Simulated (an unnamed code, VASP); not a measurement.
# What r²SCAN cost for C9H30

The system is a disordered cell of composition C9H30. A relaxation of the atoms at the r²SCAN-D3(BJ) level (39 atoms, 1×1×1 k mesh) finished in 6.7 min in the unnamed code, on 1 thread of an Arm Neoverse V1.

Starting cell: 39 atoms, edges of 7.192 Å, angles of 90°, 9.54 Å³ per atom. Relaxation of the atoms, run with the unnamed code. Settings: plane waves to 500 eV with PAW; a 1×1×1 k mesh; no spin polarisation. r²SCAN-D3(BJ) took 6.7 min on 1 thread of an Arm Neoverse V1. Result: gap 7.25 eV.

Another structure of this composition, at the start: 39 atoms, edges of 7.747 Å, angles of 90°, 11.92 Å³ per atom. Relaxation of the atoms, computed with VASP 6.6.1. Settings: plane waves to 520 eV with PAW (C, H); a 1×1×1 k mesh; no spin polarisation; PBE-D3(BJ). Result: gap 6.27 eV.

The r²SCAN-D3(BJ) run was launched with `dft run input.yaml --threads 1 --pin off --max-ram 3072MiB --backend cpu --events-out ev --progress --plain --runs-dir out`.

Times are wall-clock times, each measured once on a shared host, where other jobs can slow it. The unnamed code was a development build of December 2026, and later builds may differ in speed. Gaps lie between the cell's highest filled and lowest empty level on the k mesh. The 1×1×1 mesh is coarse, and a denser one would cost more. Results belong to these settings; their convergence is not shown here.
